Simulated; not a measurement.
# What PBE and CCSD(T) cost for AlSiH3Cl

AlSiH3Cl has 6 atoms, and is taken here as neutral and with spin multiplicity 2. A run at the CCSD(T)/def2-TZVPP level (168 basis functions) finished in 62 s, on 2 threads of an Arm Neoverse V1. Every run below took under five minutes.

Neighbour distances: Al–Cl 2.12 Å, Al–Si 2.49 Å, Si–H 1.49 Å. Single points, computed with an electronic-structure code. Settings: def2-TZVPP (168 functions); unrestricted. Each one ran with 2 threads of an Arm Neoverse V1.

| Method | Energy (hartree) | Correlation energy (hartree) | Wall time | Notes |
| --- | --- | --- | --- | --- |
| PBE-D4 | −993.50410 | – | 3.0 s |  |
| r²SCAN-D4 | −993.89536 | – | 7.0 s |  |
| B3LYP-D4 | −994.04877 | – | 4.2 s |  |
| PBE0-D4 | −993.59402 | – | 4.7 s |  |
| ωB97M-V | −993.90466 | – | 15 s |  |
| CCSD(T) | −992.59962 | −0.43225 | 62 s | 15 frozen orbitals |

No ratio to PBE-D4 is drawn for the higher levels, because of different settings or searches for a lower state.

Another geometry was used too. Neighbour distances: Al–Cl 2.13 Å, Al–Si 2.50 Å, Si–H 1.50 Å. Single points, computed with an electronic-structure code. Settings: def2-TZVP (129 functions); unrestricted. Hardware for each run: 1 thread of an Arm Neoverse V1.

| Method | Energy (hartree) | Correlation energy (hartree) | Wall time | Notes |
| --- | --- | --- | --- | --- |
| PBE | −993.49852 | – | 5.7 s |  |
| HF | −992.16657 | – | 3.9 s |  |
| MP2 | −992.51978 | −0.35320 | 3.6 s | 15 frozen orbitals |

No ratio to PBE is drawn for MP2, because of searches for a lower state.

The CCSD(T)/def2-TZVPP run was launched with `dft run in.yaml --threads 2 --pin off --events-out ev --progress --plain --max-ram 4352MiB`.

Times are wall-clock times, each measured once on a host shared with other jobs, which makes it rough. The times of the program are those of a development build of December 2026. Unless noted, its times include a search for a lower state from other starts. The results hold for the settings shown, and need not be converged.
